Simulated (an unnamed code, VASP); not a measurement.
# GeSiS4 at 2 levels of theory: results, times and hardware

The system is a crystal of composition GeSiS4. A relaxation of cell and atoms at the r²SCAN+rVV10 level (6 atoms, 6×6×6 k mesh) took 42 s in the unnamed code, on 2 threads of an AMD EPYC 9R45 (Zen 5).

Starting cell: 6 atoms, space group R-3m, edges of 7.144 Å, angles of 34.8°, 17.70 Å³ per atom. Relaxation of cell and atoms, computed with the unnamed code. Settings: plane waves to 500 eV with PAW; a 6×6×6 k mesh; no spin polarisation. r²SCAN+rVV10 took 42 s on 2 threads of an AMD EPYC 9R45 (Zen 5). Result: relaxed volume 17.99 Å³/atom, no gap.

Starting cell: 6 atoms, space group P1, edges of 7.213, 7.191 and 7.135 Å, angles of 34.4°, 34° and 34°, 17.29 Å³ per atom. Relaxation of cell and atoms, run with VASP 6.6.1. Settings: plane waves to 500 eV with PAW (Ge_d, S, Si); a 6×6×6 k mesh; no spin polarisation; PBEsol. Result: relaxed volume 17.70 Å³/atom, no gap.

The r²SCAN+rVV10 run was launched with `dft run input.yaml --threads 2 --pin off --max-ram 2211MiB --backend cpu --events-out ev --progress --plain --runs-dir out`.

Times are wall-clock times, each measured once on a host shared with other jobs, which makes it rough. The times of the unnamed code are those of a development build of December 2026. Results belong to these settings; their convergence is not shown here.
